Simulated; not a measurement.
# What PBE and CCSD(T) cost for CH4OTe

CH4OTe has 7 atoms, and is taken here as neutral and with spin multiplicity 1. A run at the CCSD(T)/def2-TZVPP level (168 basis functions) finished in 59 s, on 2 threads of an Arm Neoverse V2. Every run below took under five minutes.

Neighbour distances: C–Te 1.94 Å, O–H 0.96 Å, C–H 1.08 to 1.09 Å. No bond of normal length joins CH2Te and H2O, which come within 3.09 Å. Single points, computed with an electronic-structure code. Settings: def2-TZVPP (168 functions); core potential. Each run used 2 threads of an Arm Neoverse V2.

| Method | Energy (hartree) | Correlation energy (hartree) | HOMO–LUMO gap (eV) | Wall time | Notes |
| --- | --- | --- | --- | --- | --- |
| PBE-D4 | −383.62422 | – | – | 1.7 s |  |
| r²SCAN-D4 | −383.80148 | – | – | 2.6 s |  |
| B3LYP-D4 | −383.86442 | – | – | 1.9 s |  |
| PBE0-D4 | −383.64135 | – | 3.26 | 1.9 s |  |
| ωB97M-V | −383.68000 | – | – | 6.5 s |  |
| CCSD(T) | −382.97281 | −0.91858 | – | 59 s | 6 frozen orbitals |

With matching settings and hardware, r²SCAN-D4 took about 1.5 times as long as PBE-D4, ωB97M-V about 3.8 times and CCSD(T) about 35 times.

The CCSD(T) run was launched with `dft run in.yaml --threads 2 --pin off --events-out ev --progress --plain --max-ram 4352MiB`.

Each time is the wall time of a single run on a host shared with other jobs, which makes it rough. The program was a development build of December 2026, and later builds may differ in speed. Unless noted, its times include a search for a lower state from other starts. Results belong to these settings; their convergence is not shown here.
